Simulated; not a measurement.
# What PBE and HSE06 cost for In2BiN

The system is a crystal of composition In2BiN. A run at the HSE06 level (4 atoms, 4×4×4 k mesh) needed 60 s, on 4 threads of an Arm Neoverse N1.

Cell: 4 atoms, space group R3m, edges of 9.731 Å, angles of 20.4°, 24.42 Å³ per atom. Single points with fields on a grid, computed with an electronic-structure code. Settings: no spin polarisation.

| Method | Basis | k mesh | Gap (eV) | Pressure (GPa) | Largest force (eV/Å) | Wall time | Hardware | Notes |
| --- | --- | --- | --- | --- | --- | --- | --- | --- |
| PBE | PAW, 420 eV | 6×6×6 | none | 2.5 | 0.264 | 5.6 s | 4 threads, Arm Neoverse N1 | also forces and stress |
| r²SCAN | PAW, 500 eV | 6×6×6 | none | – | – | 16 s | 4 threads, Arm Neoverse V1 | also bands on a path and Wannier functions |
| HSE06 | PAW, 420 eV | 4×4×4 | none | −1.2 | 0.212 | 60 s | 4 threads, Arm Neoverse N1 | also forces and stress |

No ratio to PBE is drawn for r²SCAN or HSE06, since the runs differ in hardware or settings.

The HSE06 run was launched with `dft run input.yaml --threads 4 --pin off --max-ram 3686MiB --backend cpu --events-out ev --progress --plain --runs-dir out`.

Times are wall-clock times, each measured once on a host shared with other jobs, which makes it rough. The times of the program are those of a development build of December 2026. The 4×4×4 mesh is coarse, and a denser one would cost more. The results hold for the settings shown, and need not be converged.
